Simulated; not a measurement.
# CH2ClSi2: results and run times by method

CH2ClSi2 (SMILES C=[Si]=[Si]Cl) has 6 atoms, and is taken here as neutral and with spin multiplicity 2. A run at the r²SCAN-D4/def2-SVP level (78 basis functions) needed 6.0 s, on 1 thread of an Arm Neoverse V1. Every run below took under ten seconds.

Neighbour distances: Si–Cl 2.18 Å, Si–Si 2.22 Å, Si–C 1.77 Å, C–H 1.08 Å. Single points, run with an electronic-structure code. Settings: unrestricted. Each run used 1 thread of an Arm Neoverse V1.

| Method | Basis | Energy (hartree) | Wall time | Notes |
| --- | --- | --- | --- | --- |
| r²SCAN-D4 | def2-SVP (78 functions) | −1077.94640 | 6.0 s | no search from other starts |
| HF | STO-3G (34 functions) | −1064.24580 | 1.5 s |  |

No ratio is drawn from the two times, since the runs differ in settings. ⟨S²⟩ of the unrestricted determinant reaches 1.48, against 0.75 for a pure spin state.

The r²SCAN-D4/def2-SVP run was launched with `dft run input.yaml --threads 1 --pin off --max-ram 2610MiB --events-out events.jsonl --progress --plain --runs-dir runs`.

Each time is the wall time of a single run on a host shared with other jobs, which makes it rough. The program was a development build of December 2026, and later builds may differ in speed. Unless noted, its times include a search for a lower state from other starts. The results hold for the settings shown, and need not be converged.
